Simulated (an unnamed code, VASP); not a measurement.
# K3AlCl6: results and run times by method

The system is a crystal of composition K3AlCl6. A relaxation of cell and atoms at the r²SCAN+rVV10 level (10 atoms, 4×4×4 k mesh) finished in 82 s in the unnamed code, on 4 threads of an AMD EPYC (Zen 3).

Starting cell: 10 atoms, space group Fm-3m, edges of 7.357 Å, angles of 120°, 120° and 90°, 28.15 Å³ per atom. Relaxation of cell and atoms, run with the unnamed code. Settings: plane waves to 500 eV with PAW; a 4×4×4 k mesh; no spin polarisation. r²SCAN+rVV10 took 82 s on 4 threads of an AMD EPYC (Zen 3). Result: relaxed volume 27.86 Å³/atom, gap 5.40 eV.

The cell is the same as at the start above. Single point with forces and stress, computed with VASP 6.6.1. Settings: plane waves to 500 eV with PAW (Al, Cl, K_sv); a 4×4×4 k mesh; no spin polarisation. PBEsol result: gap 4.57 eV, pressure 0.0 GPa, largest force 0.016 eV/Å.

The r²SCAN+rVV10 run was launched with `dft run input.yaml --threads 4 --pin off --max-ram 4608MiB --backend cpu --events-out ev --progress --plain --runs-dir out`.

Times are wall-clock times, each measured once on a host shared with other jobs, which makes it rough. The unnamed code was a development build of December 2026, and later builds may differ in speed. Gaps are read on the k mesh, which can miss the band edges. The results hold for the settings shown, and need not be converged.
